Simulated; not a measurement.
What LDA and CCSD(T) cost for CH4AlNSi

CH4AlNSi (SMILES [CH]1=N[SiH2][AlH]1) has 8 atoms, and is taken here as neutral and with spin multiplicity 1. A run at the CCSD(T)/def2-TZVPP level (202 basis functions) needed 38 s, on 2 threads of an Arm Neoverse V2. Every run below took under a minute.

Neighbour distances include: Al–Si 2.43 Å, Si–N 1.80 Å, Al–C 2.00 Å, C–N 1.28 Å. Single points, computed with an electronic-structure code. Each run used 2 threads of an Arm Neoverse V2.

Method        Basis                       Energy (hartree)  Correlation energy (hartree)  HOMO–LUMO gap (eV)  Dipole (D)  Wall time  Notes
LDA           def2-TZVPP (202 functions)  −624.15195        –                             1.85                –           1.2 s
BLYP-D4       def2-TZVPP (202 functions)  −627.17100        –                             1.99                –           2.0 s
B97M-V        def2-TZVPP (202 functions)  −627.04799        –                             2.40                –           8.5 s
r²SCAN-D4     def2-TZVPP (202 functions)  −627.07559        –                             2.31                1.84        4.7 s      also forces
CAM-B3LYP-D4  def2-TZVPP (202 functions)  −627.15162        –                             6.30                –           2.9 s
HSE06-D4      def2-TZVPP (202 functions)  −626.82255        –                             3.21                –           2.9 s
PBE0-D4       def2-TZVPP (202 functions)  −626.84046        –                             3.98                –           2.6 s
B2PLYP        def2-TZVPP (202 functions)  −626.86989        –                             –                   –           4.7 s      12 frozen orbitals
MP2           def2-QZVPP (374 functions)  −626.10126        −0.58202                      –                   –           16 s       12 frozen orbitals
RPA@PBE       def2-TZVPP (202 functions)  −626.38981        −0.94501                      –                   –           4.4 s      12 frozen orbitals
CCSD(T)       def2-TZVPP (202 functions)  −626.10724        −0.60807                      –                   –           38 s       12 frozen orbitals

On like hardware and at like settings, B2PLYP/def2-TZVPP took about 3.9 times as long as LDA/def2-TZVPP, RPA@PBE/def2-TZVPP about 3.7 times and CCSD(T)/def2-TZVPP about 31 times. No ratio to LDA/def2-TZVPP is drawn for r²SCAN-D4/def2-TZVPP or MP2/def2-QZVPP, since the runs differ in settings.

The CCSD(T)/def2-TZVPP run was launched with:
    dft run in.yaml --threads 2 --pin off --events-out ev --progress --plain --max-ram 4352MiB

Times are wall-clock times, each measured once on a shared host, where other jobs can slow it. The times of the program are those of a development build of December 2026. Unless noted, its times include a search for a lower state from other starts. The results hold for the settings shown, and need not be converged.
